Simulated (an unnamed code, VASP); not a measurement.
# Ga6Al9P15: results and run times by method

The system is an interface cell of composition Ga6Al9P15. A run at the HSE06 level (30 atoms, 4×4×1 k mesh) needed 15 s in the unnamed code, on one NVIDIA GB200 GPU and 8 threads of an Arm Neoverse V2.

Cell: 30 atoms, edges of 3.846, 3.846 and 47.340 Å, angles of 90°, 90° and 120°. Single point with forces, populations and analysis of states, run with the unnamed code. Settings: plane waves to 420 eV with PAW; a 4×4×1 k mesh; no spin polarisation. HSE06 took 15 s on one NVIDIA GB200 GPU and 8 threads of an Arm Neoverse V2. Result: gap 1.87 eV, largest force 0.084 eV/Å.

The cell is the same as above. Single point with forces and stress, run with VASP 6.6.1. Settings: plane waves to 400 eV with PAW (Al, Ga_d, P); a 6×6×1 k mesh; no spin polarisation. PBEsol result: gap 1.07 eV, largest force 0.017 eV/Å.

The HSE06 run was launched with `dft run in.yaml --threads 8 --pin off --max-ram 118750MiB --runs-dir r --events-out ev --progress --plain --backend cuda --devices 0, --max-vram 170GiB`.

Times are wall-clock times, each measured once on a host shared with other jobs, which makes it rough. Other jobs may have used the GPU too. The times of the unnamed code are those of a development build of December 2026. Gaps lie between the cell's highest filled and lowest empty level on the k mesh. The results hold for the settings shown, and need not be converged.
